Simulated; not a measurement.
# The cost of calculations on SiO2

The system is a crystal of composition SiO2. A relaxation of cell and atoms at the r²SCAN+rVV10 level (3 atoms, 10×10×10 k mesh) finished in 77 s, on 2 threads of an Arm Neoverse V2. Every run below took under five minutes.

Starting cell: 3 atoms, space group R3m, edges of 5.992 Å, angles of 25.1°, 11.35 Å³ per atom. Relaxation of cell and atoms, computed with an electronic-structure code. Settings: plane waves to 500 eV with PAW; a 10×10×10 k mesh; no spin polarisation. r²SCAN+rVV10 took 77 s on 2 threads of an Arm Neoverse V2. Result: relaxed volume 9.48 Å³/atom, gap 3.93 eV.

Starting cell: 3 atoms, space group P-4m2, edges of 2.826, 2.826 and 4.215 Å, angles of 90°, 11.22 Å³ per atom. Relaxation of cell and atoms, computed with an electronic-structure code. Settings: plane waves to 420 eV with PAW; an 8×8×6 k mesh; no spin polarisation. PBE-D3(BJ) took 12 s on 1 thread of an AMD EPYC 7R43 (Zen 3). Result: relaxed volume 11.22 Å³/atom, gap 5.09 eV.

The r²SCAN+rVV10 run was launched with `dft run input.yaml --threads 2 --pin off --max-ram 2211MiB --backend cpu --events-out ev --progress --plain --runs-dir out`.

Each time is the wall time of a single run on a host shared with other jobs, which makes it rough. The times of the program are those of a development build of December 2026. Gaps are read on the k mesh, which can miss the band edges. The results hold for the settings shown, and need not be converged.
